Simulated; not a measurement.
# Timings for CoH2S2: PBE, CCSD(T) and more

CoH2S2 has 5 atoms, and is taken here as neutral and with spin multiplicity 4, which need not be its ground state. A run at the CCSD(T)/def2-TZVP level (131 basis functions) needed 70 s, on 4 threads of an Arm Neoverse V2, building on an earlier run. Every run below took under five minutes.

Neighbour distances: Co–S 2.16 Å, S–H 1.35 Å. Single points, run with an electronic-structure code. Settings: unrestricted; no search from other starts. Each one ran with 4 threads of an Arm Neoverse V2.

| Method | Basis | Energy (hartree) | Correlation energy (hartree) | Wall time | Notes |
| --- | --- | --- | --- | --- | --- |
| PBE-D4 | def2-TZVP (131 functions) | −2179.87945 | – | 4.2 s | started from an earlier run |
| r²SCAN-D4 | def2-TZVP (131 functions) | −2180.38847 | – | 11 s | started from an earlier run |
| HF | 6-31G (57 functions) | −2177.40194 | – | 0.80 s |  |
| CAM-B3LYP-D4 | def2-TZVP (131 functions) | −2180.55194 | – | 8.0 s | started from an earlier run |
| HSE06-D4 | def2-TZVP (131 functions) | −2179.92380 | – | 7.0 s | started from an earlier run |
| PBE0-D4 | def2-TZVP (131 functions) | −2179.94400 | – | 7.0 s | started from an earlier run |
| RPA@PBE | def2-TZVP (131 functions) | −2178.93546 | −1.36220 | 9.0 s | 15 frozen orbitals; started from an earlier run |
| CCSD(T) | def2-TZVP (131 functions) | −2178.60525 | −0.87490 | 70 s | 15 frozen orbitals; started from an earlier run |

No ratio to PBE-D4/def2-TZVP is drawn for the higher levels, because of different settings or a start from an earlier run.

The CCSD(T)/def2-TZVP run was launched with `dft run in.yaml --threads 4 --pin off --events-out ev --progress --plain --max-ram 3916MiB`.

Each time is the wall time of a single run on a host shared with other jobs, which makes it rough. The times of the program are those of a development build of December 2026. The results hold for the settings shown, and need not be converged.
